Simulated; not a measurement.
# CHB: results and run times by method

CHB has 3 atoms, and is taken here with a charge of +1 and with spin multiplicity 4, which need not be its ground state. A run at the CCSDT(Q)/cc-pVTZ level (74 basis functions) finished in 3.7 s, on one NVIDIA H100 GPU and 2 threads of an AMD EPYC 7R13 (Zen 3). Every run below took under five minutes.

Neighbour distances: B–C 1.35 Å, C–H 1.07 Å. Single points, run with an electronic-structure code.

| Method | Basis | Energy (hartree) | Correlation energy (hartree) | Wall time | Hardware | Notes |
| --- | --- | --- | --- | --- | --- | --- |
| PBE | 6-31G (20 functions) | −62.87446 | – | 0.36 s | 1 thread, Arm Neoverse V1 | unrestricted |
| B97M-V | 6-31G (20 functions) | −62.98204 | – | 1.7 s | 1 thread, Arm Neoverse V1 | unrestricted |
| r²SCAN | 6-31G (20 functions) | −62.93683 | – | 0.99 s | 1 thread, Arm Neoverse V1 | unrestricted; also forces |
| HF | 6-31G (20 functions) | −62.64275 | – | 0.12 s | 1 thread, Arm Neoverse V1 | unrestricted |
| B3LYP | 6-31G (20 functions) | −62.97450 | – | 0.39 s | 1 thread, Arm Neoverse V1 | unrestricted |
| PBE0 | 6-31G (20 functions) | −62.88780 | – | 0.45 s | 1 thread, Arm Neoverse V1 | unrestricted; also forces |
| ωB97M-V | 6-31G (20 functions) | −62.94257 | – | 1.9 s | 1 thread, Arm Neoverse V1 | unrestricted; also forces |
| B2PLYP | 6-31G (20 functions) | −62.88606 | – | 0.42 s | 1 thread, Arm Neoverse V1 | 2 frozen orbitals; unrestricted |
| MP2 | aug-cc-pVDZ (55 functions) | −62.77842 | −0.10932 | 0.30 s | 1 thread, Arm Neoverse V1 | 2 frozen orbitals; unrestricted |
| RPA@PBE | 6-31G (20 functions) | −62.78846 | −0.15395 | 0.42 s | 1 thread, Arm Neoverse V1 | 2 frozen orbitals; unrestricted |
| CCSD(T) | 6-31G (20 functions) | −62.72981 | −0.08706 | 0.42 s | 1 thread, Arm Neoverse V1 | 2 frozen orbitals; unrestricted; also forces |
| CCSD(T) | def2-QZVPP (144 functions) | −62.85734 | −0.17155 | 3.6 s | 4 threads, Arm Neoverse V2 | 2 frozen orbitals; unrestricted |
| CCSDT | 6-31++G** (44 functions) | −62.80534 | −0.13956 | 76 s | 1 thread, Arm Neoverse V1 | 2 frozen orbitals; unrestricted; also forces |
| CCSDT(Q) | 6-31G (20 functions) | −62.73044 | −0.08769 | 1.7 s | 1 thread, Arm Neoverse V1 | 2 frozen orbitals; unrestricted |
| CCSDT(Q) | cc-pVTZ (74 functions) | −62.84545 | −0.16408 | 3.7 s | 1 × NVIDIA H100 + 2 threads, AMD EPYC 7R13 (Zen 3) | 2 frozen orbitals; unrestricted |
| CCSDTQ | 6-31G (20 functions) | −62.73045 | −0.08770 | 11 s | 1 thread, Arm Neoverse V1 | 2 frozen orbitals; unrestricted |
| full CI | 6-31G (20 functions) | −62.73043 | – | 3.0 s | 1 thread, Arm Neoverse V1 | 2 frozen orbitals; restricted open-shell |

No ratio to PBE/6-31G is drawn for the higher levels, because of different hardware or settings or searches for a lower state. CCSDTQ/6-31G lies 0.64 millihartree below CCSD(T)/6-31G.

The CCSDT(Q)/cc-pVTZ run was launched with `dft run in.yaml --threads 2 --pin off --events-out ev --progress --plain --max-ram 16896MiB --backend cuda --devices 0, --max-vram 18GiB`.

Times are wall-clock times, each measured once on a host shared with other jobs, which makes it rough. Other jobs may have used the GPU too. The program was a development build of December 2026, and later builds may differ in speed. Unless noted, its times include a search for a lower state from other starts. The results hold for the settings shown, and need not be converged.
